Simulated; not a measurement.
# Timings for C7H10: HF and r²SCAN

C7H10 (SMILES CC1C2C=CC1C2) has 17 atoms, and is taken here as neutral and with spin multiplicity 1. A run at the r²SCAN-D4/def2-SVP level (148 basis functions) needed 2.4 s, on 4 threads of an Arm Neoverse V1.

Neighbour distances: C–C 1.33 to 1.55 Å, C–H 1.07 to 1.09 Å. Single points, computed with an electronic-structure code. Each run used 4 threads of an Arm Neoverse V1.

| Method | Basis | Energy (hartree) | Wall time | Notes |
| --- | --- | --- | --- | --- |
| r²SCAN-D4 | def2-SVP (148 functions) | −272.31510 | 2.4 s | no search from other starts |
| HF | STO-3G (45 functions) | −267.59476 | 0.20 s |  |

No cost ratio is given, since the runs differ in settings.

The r²SCAN-D4/def2-SVP run was launched with `dft run input.yaml --threads 4 --pin off --max-ram 7830MiB --events-out events.jsonl --progress --plain --runs-dir runs`.

Each time is the wall time of a single run on a host shared with other jobs, which makes it rough. The times of the program are those of a development build of December 2026. Unless noted, its times include a search for a lower state from other starts. Results belong to these settings; their convergence is not shown here.
